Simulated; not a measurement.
# What PBE and r²SCAN cost for Mg2AuHg

The system is a crystal of composition Mg2AuHg. A relaxation of cell and atoms at the r²SCAN level (4 atoms, 12×12×12 k mesh) needed 49 s, on 1 thread of an Intel Xeon Platinum 8488C (Sapphire Rapids).

Starting cell: 4 atoms, space group Fm-3m, edges of 4.742 Å, angles of 60°, 18.85 Å³ per atom. Relaxations of cell and atoms, computed with an electronic-structure code. Settings: a 12×12×12 k mesh; no spin polarisation.
- PBE (plane waves to 420 eV with PAW): 19 s on 1 thread of an AMD EPYC 9R14 (Zen 4); relaxed volume 19.53 Å³/atom, no gap
- r²SCAN (plane waves to 500 eV with PAW): 49 s on 1 thread of an Intel Xeon Platinum 8488C (Sapphire Rapids); relaxed volume 18.82 Å³/atom, no gap

No ratio is drawn from the two times, since the runs differ in hardware and settings.

The r²SCAN run was launched with `dft run input.yaml --threads 1 --pin off --max-ram 2560MiB --backend cpu --events-out ev --progress --plain --runs-dir out`.

Times are wall-clock times, each measured once on a shared host, where other jobs can slow it. The times of the program are those of a development build of December 2026. The results hold for the settings shown, and need not be converged.
